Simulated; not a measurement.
What PBE and PBE0 cost for C3H9As

C3H9As has 13 atoms, and is taken here with a charge of −1 and with spin multiplicity 2. A run at the PBE0-D4/def2-TZVPD level (246 basis functions) needed 33 s, on 2 threads of an Intel Xeon Platinum 8375C (Ice Lake), building on an earlier run. Every run below took under a minute.

Neighbour distances: C–As 1.98 Å, C–H 1.10 Å. Single points, run with an electronic-structure code. Settings: def2-TZVPD (246 functions); unrestricted; no search from other starts; started from an earlier run. Each one ran with 2 threads of an Intel Xeon Platinum 8375C (Ice Lake).

Method     Energy (hartree)  Wall time
PBE-D4     −2355.11384       20 s
r²SCAN-D4  −2355.52673       35 s
PBE0-D4    −2355.19648       33 s

No ratio to PBE-D4 is drawn for r²SCAN-D4 or PBE0-D4, because of a start from an earlier run. The highest filled level lies above zero in at least one run, where the extra charge is then held only by the finite basis.

The PBE0-D4 run was launched with:
    dft run in.yaml --threads 2 --pin off --events-out ev --progress --plain --max-ram 4352MiB

Times are wall-clock times, each measured once on a host shared with other jobs, which makes it rough. The times of the program are those of a development build of December 2026. The results hold for the settings shown, and need not be converged.
